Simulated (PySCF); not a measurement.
# Timings for C7H15GaO: ωB97X-D and PBE0

C7H15GaO (SMILES C1CC[O+]([GaH2-][CH]2CC2)C1) has 24 atoms, and is taken here as neutral and with spin multiplicity 1. An NMR calculation at the PBE0/pcSseg-1 level (252 basis functions) finished in 58 s in PySCF, on 1 thread of an Arm Neoverse V2. Every run below took under five minutes.

Neighbour distances include: Ga–O 2.15 Å, Ga–C 1.97 Å, C–O 1.43 Å, C–C 1.49 to 1.54 Å. NMR calculations, run with PySCF 2.14.0 (with in-house routines). Settings: pcSseg-1 (252 functions); density fitting. Hardware for each run: 1 thread of an Arm Neoverse V2.

| Method | Mean C shielding (ppm) | Mean H shielding (ppm) | HOMO–LUMO gap (eV) | Wall time | Notes |
| --- | --- | --- | --- | --- | --- |
| PBE0 | 156.7 | 29.03 | 7.65 | 58 s | continuum solvent, methanol |
| ωB97X-D | 156.7 | 29.20 | 11.04 | 75 s |  |

No ratio is drawn from the two times, since the runs differ in settings.

Times are wall-clock times, each measured once on a host shared with other jobs, which makes it rough. Results belong to these settings; their convergence is not shown here.
